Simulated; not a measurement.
How long does HSE06 take for B16N15H?

The system is a supercell of composition B16N15H with a charge of +1 per cell. A run at the HSE06 level (32 atoms, 1×1×1 shifted k mesh) finished in 28 s, on one NVIDIA H100 GPU and 2 threads of an AMD EPYC 7R13 (Zen 3), building on an earlier run. Every run below took under a minute.

Cell: 32 atoms, edges of 6.277 Å, angles of 109.5°, 5.95 Å³ per atom. Single points with forces, computed with an electronic-structure code. Settings: a 1×1×1 shifted k mesh; spin-polarised; total moment held. Each one ran with one NVIDIA H100 GPU and 2 threads of an AMD EPYC 7R13 (Zen 3).

Method  Basis                         Gap (eV)  Largest force (eV/Å)  Net moment (μB)  Wall time  Notes
PBE     PAW (an earlier set), 550 eV  0.81      0.030                 1.00             18 s
r²SCAN  PAW (an earlier set), 500 eV  1.36      0.201                 1.00             8.0 s
HSE06   PAW (an earlier set), 420 eV  1.88      0.115                 1.00             28 s       started from an earlier run; also populations, field gradients and analysis of states

No ratio to PBE is drawn for r²SCAN or HSE06, since the runs differ in settings. At one k point in this cell, the results of HSE06 may be off.

Each time is the wall time of a single run on a shared host, where other jobs can slow it. Other jobs may have used the GPU too. The program was a development build of December 2026, and later builds may differ in speed. With spin, its times can include a search for a lower state. Gaps lie between the cell's highest filled and lowest empty level on the k mesh. The 1×1×1 mesh is coarse, and a denser one would cost more. Results belong to these settings; their convergence is not shown here.
